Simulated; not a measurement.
What PBE and r²SCAN cost for Pd16S2

The system is a slab of composition Pd16S2. A run at the r²SCAN level (18 atoms, 6×6×1 k mesh) needed 24 s, on one NVIDIA H100 GPU and 2 threads of an AMD EPYC 7R13 (Zen 3). Every run below took under a minute.

Cell: 18 atoms, edges of 5.501, 5.501 and 22.335 Å, angles of 90°. Single points with forces, computed with an electronic-structure code. Settings: a 6×6×1 k mesh; no spin polarisation. Each one ran with one NVIDIA H100 GPU and 2 threads of an AMD EPYC 7R13 (Zen 3).

Method  Basis        Gap (eV)  Largest force (eV/Å)  Wall time
PBE     PAW, 420 eV  none      0.345                 23 s
PBEsol  PAW, 420 eV  none      0.422                 28 s
r²SCAN  PAW, 500 eV  none      0.162                 24 s

No ratio to PBE is drawn for r²SCAN, since the runs differ in settings.

Times are wall-clock times, each measured once on a host shared with other jobs, which makes it rough. Other jobs may have used the GPU too. The times of the program are those of a development build of December 2026. Results belong to these settings; their convergence is not shown here.
